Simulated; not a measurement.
# CH4FGaO2 at 12 levels of theory: results, times and hardware

CH4FGaO2 (SMILES C[O][Ga]([OH])[F]) has 9 atoms, and is taken here as neutral and with spin multiplicity 1. A run at the CCSD(T)/def2-TZVPP level (228 basis functions) finished in 96 s, on 4 threads of an Intel Xeon Platinum 8488C (Sapphire Rapids). Every run below took under five minutes.

Neighbour distances include: Ga–F 1.74 Å, Ga–O 1.76 Å, C–O 1.41 Å, O–H 0.96 Å. Single points, run with an electronic-structure code. Hardware for each run: 4 threads of an Intel Xeon Platinum 8488C (Sapphire Rapids).

| Method | Basis | Energy (hartree) | Correlation energy (hartree) | HOMO–LUMO gap (eV) | Dipole (D) | Wall time | Notes |
| --- | --- | --- | --- | --- | --- | --- | --- |
| LDA | def2-TZVPP (228 functions) | −2210.76486 | – | 4.44 | – | 0.85 s |  |
| revPBE-D4 | def2-TZVPP (228 functions) | −2215.65242 | – | 4.65 | – | 1.2 s |  |
| B97M-V | def2-TZVPP (228 functions) | −2215.42135 | – | 5.11 | – | 4.3 s |  |
| r²SCAN-D4 | def2-TZVPP (228 functions) | −2215.73042 | – | 5.25 | 2.17 | 2.5 s | also forces |
| HF | cc-pVTZ-DK (219 functions) | −2231.97101 | – | – | – | 6.5 s |  |
| CAM-B3LYP-D4 | def2-TZVPP (228 functions) | −2215.91231 | – | 9.54 | – | 2.2 s |  |
| HSE06-D4 | def2-TZVPP (228 functions) | −2215.30813 | – | 6.36 | – | 2.1 s |  |
| PBE0-D4 | def2-TZVPP (228 functions) | −2215.32167 | – | 7.14 | – | 1.9 s |  |
| PBE-QIDH | def2-TZVPP (228 functions) | −2214.94967 | – | – | – | 3.4 s | 13 frozen orbitals |
| MP2 | def2-QZVPP (437 functions) | −2214.33670 | −1.44857 | – | – | 14 s | 13 frozen orbitals |
| RPA@PBE | def2-TZVPP (228 functions) | −2214.46889 | −1.71970 | – | – | 3.9 s | 13 frozen orbitals |
| CCSD(T) | def2-TZVPP (228 functions) | −2214.00713 | −1.17411 | – | – | 96 s | 13 frozen orbitals |

With matching settings and hardware, PBE-QIDH/def2-TZVPP took about 2.8 times as long as revPBE-D4/def2-TZVPP, RPA@PBE/def2-TZVPP about 3.2 times and CCSD(T)/def2-TZVPP about 80 times. No ratio to revPBE-D4/def2-TZVPP is drawn for r²SCAN-D4/def2-TZVPP or MP2/def2-QZVPP, since the runs differ in settings.

The CCSD(T)/def2-TZVPP run was launched with `dft run in.yaml --threads 4 --pin off --events-out ev --progress --plain --max-ram 10444MiB`.

Each time is the wall time of a single run on a host shared with other jobs, which makes it rough. The program was a development build of December 2026, and later builds may differ in speed. Unless noted, its times include a search for a lower state from other starts. The results hold for the settings shown, and need not be converged.
